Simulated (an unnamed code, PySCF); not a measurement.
# C5H7AlO2 at 6 levels of theory: results, times and hardware

C5H7AlO2 (SMILES C=[CH][AlH-]1[O]C=CC=[O+]1) has 15 atoms, and is taken here as neutral and with spin multiplicity 1. A run at the CCSD(T)/def2-SVP level (151 basis functions) finished in 20 s in the unnamed code, on 4 threads of an Intel Xeon Platinum 8488C (Sapphire Rapids).

Neighbour distances include: Al–O 1.83 Å, Al–C 1.98 Å, C–O 1.26 Å, C–C 1.33 to 1.39 Å. NMR calculations, run with PySCF 2.14.0 (with in-house routines). Settings: density fitting. Each one ran with 1 thread of an Intel Xeon Platinum 8488C (Sapphire Rapids).
- BLYP (6-31G*, 130 functions): mean C shielding 49.5 ppm, mean H shielding 25.98 ppm, HOMO–LUMO gap 2.93 eV
- HCTH407 (6-31++G**, 190 functions): mean C shielding 53.7 ppm, mean H shielding 25.05 ppm, HOMO–LUMO gap 2.86 eV
- PBE0 (pcSseg-1, 178 functions; continuum solvent, benzene): mean C shielding 27.4 ppm, mean H shielding 24.94 ppm, HOMO–LUMO gap 5.08 eV

No ratio to BLYP/6-31G* is drawn for PBE0/pcSseg-1, since the runs differ in settings.

Another geometry was used too. Neighbour distances include: Al–O 1.89 Å, Al–C 1.96 Å, C–O 1.28 Å, C–C 1.35 to 1.41 Å. Single points, run with the unnamed code. Each one ran with 4 threads of an Intel Xeon Platinum 8488C (Sapphire Rapids).
- MP2 (def2-TZVPP, 357 functions; 12 frozen orbitals): 7.8 s; energy −586.58520 hartree, correlation energy −1.32679 hartree
- CCSD(T) (def2-SVP, 151 functions; 12 frozen orbitals): 20 s; energy −585.94965 hartree, correlation energy −1.17047 hartree

No ratio is drawn from the two times, since the runs differ in settings.

Another geometry was used too. Neighbour distances include: Al–O 1.83 Å, Al–C 1.99 Å, C–O 1.26 Å, C–C 1.34 to 1.39 Å. Single point, run with the unnamed code. Settings: def2-SVP (151 functions); no search from other starts. r²SCAN-D4 took 1.6 s on 4 threads of an Intel Xeon Platinum 8488C (Sapphire Rapids). Result: energy −587.11933 hartree.

The CCSD(T)/def2-SVP run was launched with `dft run input.yaml --threads 4 --pin off --max-ram 7830MiB --events-out events.jsonl --progress --plain --runs-dir runs`.

Times are wall-clock times, each measured once on a host shared with other jobs, which makes it rough. The unnamed code was a development build of December 2026, and later builds may differ in speed. Unless noted, its times include a search for a lower state from other starts. Results belong to these settings; their convergence is not shown here.
